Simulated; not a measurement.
# Timings for LiMg5: PBE and r²SCAN

The system is a crystal of composition LiMg5. A relaxation of cell and atoms at the r²SCAN level (6 atoms, 8×12×12 k mesh) took 9.4 min, on 1 thread of an Arm Neoverse V2.

Starting cell: 6 atoms, space group Amm2, edges of 5.121, 8.305 and 8.305 Å, angles of 21.9°, 90° and 90°, 21.91 Å³ per atom. Relaxations of cell and atoms, run with an electronic-structure code. Settings: an 8×12×12 k mesh; no spin polarisation.

| Method | Basis | Relaxed volume (Å³/atom) | Gap (eV) | Wall time | Hardware | Notes |
| --- | --- | --- | --- | --- | --- | --- |
| PBE | PAW, 420 eV | 22.30 | none | 31 s | 4 threads, Intel Xeon 6975P-C (Granite Rapids) | also fields on a grid |
| r²SCAN | PAW, 500 eV | 22.05 | none | 9.4 min | 1 thread, Arm Neoverse V2 |  |

No ratio is drawn from the two times, since the runs differ in hardware and settings.

The r²SCAN run was launched with `dft run input.yaml --threads 1 --pin off --max-ram 3072MiB --backend cpu --events-out ev --progress --plain --runs-dir out`.

Times are wall-clock times, each measured once on a host shared with other jobs, which makes it rough. The program was a development build of December 2026, and later builds may differ in speed. Results belong to these settings; their convergence is not shown here.
